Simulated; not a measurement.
# TaH3O2F4: results and run times by method

TaH3O2F4 has 10 atoms, and is taken here as neutral and with spin multiplicity 1. A geometry optimisation at the B3LYP-D4/def2-SVP level (131 basis functions) took 56 s, on 4 threads of an Arm Neoverse V2.

Neighbour distances at the start: Ta–F 1.86 to 1.92 Å, Ta–O 1.89 Å, O–H 0.96 to 0.99 Å. No bond of normal length joins TaHOF4 and H2O, which come within 2.12 Å. Geometry optimisation, computed with an electronic-structure code. Settings: def2-SVP (131 functions); core potential. B3LYP-D4 took 56 s on 4 threads of an Arm Neoverse V2. Result: energy −608.60780 hartree, dipole 5.02 D.

Neighbour distances at the start: Ta–F 1.87 to 1.91 Å, Ta–O 1.83 Å, O–H 0.94 to 0.97 Å. No bond of normal length joins TaHOF4 and H2O, which come within 2.13 Å. Geometry optimisation, run with an electronic-structure code. Settings: def2-SVP (131 functions); core potential. HF took 23 s on 2 threads of an Arm Neoverse V2. Result: energy −605.52621 hartree, dipole 1.64 D.

The B3LYP-D4 run was launched with `dft run input.yaml --threads 4 --pin off --max-ram 5120MiB --backend cpu --events-out ev --progress --plain --runs-dir out`.

Times are wall-clock times, each measured once on a host shared with other jobs, which makes it rough. The times of the program are those of a development build of December 2026. Unless noted, its times include a search for a lower state from other starts. The results hold for the settings shown, and need not be converged.
